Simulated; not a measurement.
# The cost of calculations on CH4FGeNS

CH4FGeNS (SMILES [F][Ge]1([SH])[CH2][NH]1) has 9 atoms, and is taken here as neutral and with spin multiplicity 1. A run at the CCSD(T)/def2-TZVPP level (239 basis functions) finished in 3.7 min, on 4 threads of an Arm Neoverse V1. Every run below took under five minutes.

Neighbour distances include: Ge–S 2.18 Å, Ge–F 1.73 Å, Ge–N 1.83 Å, Ge–C 1.90 Å. Single points, run with an electronic-structure code. Each run used 4 threads of an Arm Neoverse V1.

| Method | Basis | Energy (hartree) | Correlation energy (hartree) | HOMO–LUMO gap (eV) | Dipole (D) | Wall time | Notes |
| --- | --- | --- | --- | --- | --- | --- | --- |
| LDA | def2-TZVPP (239 functions) | −2664.44024 | – | 3.39 | – | 1.4 s |  |
| revPBE-D4 | def2-TZVPP (239 functions) | −2670.14069 | – | 3.52 | – | 2.3 s |  |
| B97M-V | def2-TZVPP (239 functions) | −2669.87938 | – | 4.03 | – | 10 s |  |
| r²SCAN-D4 | def2-TZVPP (239 functions) | −2670.28635 | – | 3.93 | 2.80 | 6.0 s | also forces |
| CAM-B3LYP-D4 | def2-TZVPP (239 functions) | −2670.47801 | – | 7.98 | – | 4.3 s |  |
| HSE06-D4 | def2-TZVPP (239 functions) | −2669.79751 | – | 4.87 | – | 3.9 s |  |
| PBE0-D4 | def2-TZVPP (239 functions) | −2669.81343 | – | 5.64 | – | 3.7 s |  |
| B2PLYP | def2-TZVPP (239 functions) | −2669.78701 | – | – | – | 6.5 s | 17 frozen orbitals |
| MP2 | def2-QZVPP (450 functions) | −2668.52748 | −1.38327 | – | – | 24 s | 17 frozen orbitals |
| RPA@PBE | def2-TZVPP (239 functions) | −2668.64933 | −1.64641 | – | – | 6.0 s | 17 frozen orbitals |
| CCSD(T) | def2-TZVPP (239 functions) | −2668.20475 | −1.12323 | – | – | 3.7 min | 17 frozen orbitals |

At the same numerical settings on the same kind of machine, B2PLYP/def2-TZVPP took about 4.5 times as long as LDA/def2-TZVPP, RPA@PBE/def2-TZVPP about 4.2 times and CCSD(T)/def2-TZVPP about 150 times. No ratio to LDA/def2-TZVPP is drawn for r²SCAN-D4/def2-TZVPP or MP2/def2-QZVPP, since the runs differ in settings.

The CCSD(T)/def2-TZVPP run was launched with `dft run in.yaml --threads 4 --pin off --events-out ev --progress --plain --max-ram 10444MiB`.

Each time is the wall time of a single run on a shared host, where other jobs can slow it. The times of the program are those of a development build of December 2026. Unless noted, its times include a search for a lower state from other starts. The results hold for the settings shown, and need not be converged.
